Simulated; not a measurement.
# Timings for CH3IMg: PBE, CCSD(T) and more

CH3IMg has 6 atoms, and is taken here as neutral and with spin multiplicity 1. A run at the CCSD(T)/def2-TZVPP level (155 basis functions) took 24 s, on 4 threads of an AMD EPYC 7B13 (Zen 3), building on an earlier run.

Neighbour distances: Mg–I 2.57 Å, Mg–C 2.08 Å, C–H 1.10 Å. Single points, computed with an electronic-structure code. Settings: no search from other starts; core potential; started from an earlier run. Hardware for each run: 4 threads of an AMD EPYC 7B13 (Zen 3).

| Method | Basis | Energy (hartree) | Correlation energy (hartree) | HOMO–LUMO gap (eV) | Wall time | Notes |
| --- | --- | --- | --- | --- | --- | --- |
| PBE-D4 | def2-TZVP (131 functions) | −537.58380 | – | 4.41 | 0.75 s |  |
| revPBE-D4 | def2-TZVP (131 functions) | −537.77038 | – | 4.46 | 0.80 s |  |
| r²SCAN-D4 | def2-TZVP (131 functions) | −537.84344 | – | 5.04 | 1.3 s |  |
| BHLYP-D4 | def2-TZVP (131 functions) | −537.71168 | – | 7.70 | 1.1 s |  |
| HSE06-D4 | def2-TZVP (131 functions) | −537.62825 | – | 5.45 | 1.1 s |  |
| ωB97X-V | def2-TZVP (131 functions) | −537.71944 | – | 10.08 | 2.6 s |  |
| PBE-QIDH | def2-TZVP (131 functions) | −537.44148 | – | – | 1.5 s | 6 frozen orbitals |
| MP2 | def2-TZVP (131 functions) | −536.83759 | −0.86616 | – | 0.90 s | 6 frozen orbitals |
| RPA@PBE | def2-TZVP (131 functions) | −537.15921 | −1.21275 | – | 1.6 s | 6 frozen orbitals |
| CCSD(T) | def2-TZVPP (155 functions) | −536.86035 | −0.88783 | – | 24 s | 6 frozen orbitals |

No ratio to PBE-D4/def2-TZVP is drawn for the higher levels, because of different settings or a start from an earlier run.

The CCSD(T)/def2-TZVPP run was launched with `dft run in.yaml --threads 4 --pin off --events-out ev --progress --plain --max-ram 3916MiB`.

Times are wall-clock times, each measured once on a shared host, where other jobs can slow it. The times of the program are those of a development build of December 2026. The results hold for the settings shown, and need not be converged.
